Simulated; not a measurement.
# How long does CCSD(T) take for BGeSiH7?

BGeSiH7 has 10 atoms, and is taken here as neutral and with spin multiplicity 1. A run at the CCSD(T)/def2-TZVP level (158 basis functions) finished in 12 s, on 2 threads of an Intel Xeon 6975P-C (Granite Rapids).

Neighbour distances include: Ge–Si 2.58 Å, B–Ge 2.42 Å, B–Si 2.11 Å, Ge–H 1.63 Å. Single points, run with an electronic-structure code. Each one ran with 2 threads of an Intel Xeon 6975P-C (Granite Rapids).
- r²SCAN-D4 (def2-SVP, 99 functions; no search from other starts): 1.2 s; energy −2395.06013 hartree, HOMO–LUMO gap 3.48 eV
- HF (STO-3G, 39 functions): 0.16 s; energy −2365.68309 hartree

No ratio is drawn from the two times, since the runs differ in settings.

Another geometry was used too. Neighbour distances include: Ge–Si 2.59 Å, B–Ge 2.26 Å, B–Si 2.10 Å, Ge–H 1.60 Å. Single point, computed with an electronic-structure code. Settings: def2-TZVP (158 functions). CCSD(T) (15 frozen orbitals) took 12 s on 2 threads of an Intel Xeon 6975P-C (Granite Rapids). Result: energy −2393.57091 hartree, correlation energy −0.57196 hartree.

The CCSD(T)/def2-TZVP run was launched with `dft run input.yaml --threads 2 --pin off --max-ram 4350MiB --events-out events.jsonl --progress --plain --runs-dir runs`.

Times are wall-clock times, each measured once on a shared host, where other jobs can slow it. The times of the program are those of a development build of December 2026. Unless noted, its times include a search for a lower state from other starts. The results hold for the settings shown, and need not be converged.
